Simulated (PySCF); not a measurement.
# Timings for C4H7AlO: PBE, B3LYP and more

C4H7AlO (SMILES C#[C][AlH][O]CC) has 13 atoms, and is taken here as neutral and with spin multiplicity 1. An NMR calculation at the B3LYP/pcSseg-1 level (144 basis functions) took 21 s in PySCF, on 1 thread of an Arm Neoverse N1. Every run below took under a minute.

Neighbour distances include: Al–O 1.69 Å, Al–C 1.91 Å, C–O 1.40 Å, C–C 1.22 to 1.51 Å. NMR calculations, computed with PySCF 2.14.0 (with in-house routines). Settings: pcSseg-1 (144 functions); density fitting. Hardware for each run: 1 thread of an Arm Neoverse N1.

| Method | Mean C shielding (ppm) | Mean H shielding (ppm) | HOMO–LUMO gap (eV) | Wall time |
| --- | --- | --- | --- | --- |
| KT2 | 117.1 | 28.51 | 4.62 | 29 s |
| PBE | 110.0 | 28.57 | 4.56 | 30 s |
| B3LYP | 108.9 | 28.83 | 6.37 | 21 s |

At the same numerical settings on the same kind of machine, B3LYP took about 0.72 times as long as PBE. A ratio under one can come from fewer iterations or a quieter host.

Each time is the wall time of a single run on a shared host, where other jobs can slow it. Results belong to these settings; their convergence is not shown here.
